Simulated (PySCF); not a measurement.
# What BP86 and PBE0 cost for C10H11Cl3N2OTi

C10H11Cl3N2OTi has 28 atoms, and is taken here as neutral and with spin multiplicity 1. An NMR calculation at the PBE0/pcSseg-1 level (393 basis functions) finished in 7.1 min in PySCF, on 1 thread of an Arm Neoverse V2. Every run below took under ten minutes.

Neighbour distances include: Ti–Cl 2.17 to 2.18 Å, Ti–O 1.70 Å, Ti–N 2.28 Å, Ti–C 2.78 Å. NMR calculations, run with PySCF 2.14.0 (with in-house routines). Settings: density fitting. Hardware for each run: 1 thread of an Arm Neoverse V2.
- BP86 (6-31G, 205 functions): 3.8 min; mean C shielding 74.5 ppm, mean H shielding 26.89 ppm, HOMO–LUMO gap 1.78 eV
- PBE0 (pcSseg-1, 393 functions; also field gradients and a triplet excitation): 7.1 min; mean C shielding 52.2 ppm, mean H shielding 25.21 ppm, HOMO–LUMO gap 3.55 eV

No cost ratio is given, since the runs differ in settings.

Each time is the wall time of a single run on a shared host, where other jobs can slow it. Results belong to these settings; their convergence is not shown here.
